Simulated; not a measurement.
The cost of calculations on C2H3F3Se

C2H3F3Se has 9 atoms, and is taken here with a charge of −1 and with spin multiplicity 2. A run at the PBE0-DH/cc-pVTZ level (235 basis functions) took 12 s, on 4 threads of an Arm Neoverse V2. Every run below took under a minute.

Neighbour distances: C–Se 1.94 to 1.95 Å, C–F 1.33 to 1.34 Å, C–H 1.09 Å. Single point with forces, computed with an electronic-structure code. Settings: pcseg-2 (235 functions); unrestricted; density fitting. revPBE took 5.5 s on 4 threads of an Arm Neoverse V2. Result: energy −2778.94629 hartree.

Another geometry was used too. Neighbour distances: C–Se 1.89 to 1.92 Å, C–F 1.28 to 1.35 Å, C–H 1.03 to 1.12 Å. The geometry need not be a minimum. Single point, run with an electronic-structure code. Settings: cc-pVTZ (235 functions); unrestricted. PBE0-DH (14 frozen orbitals) took 12 s on 4 threads of an Arm Neoverse V2. Result: energy −2778.44688 hartree.

The PBE0-DH/cc-pVTZ run was launched with:
    dft run in.yaml --threads 4 --pin off --events-out ev --progress --plain --max-ram 10444MiB

Times are wall-clock times, each measured once on a shared host, where other jobs can slow it. The times of the program are those of a development build of December 2026. Unless noted, its times include a search for a lower state from other starts. Results belong to these settings; their convergence is not shown here.
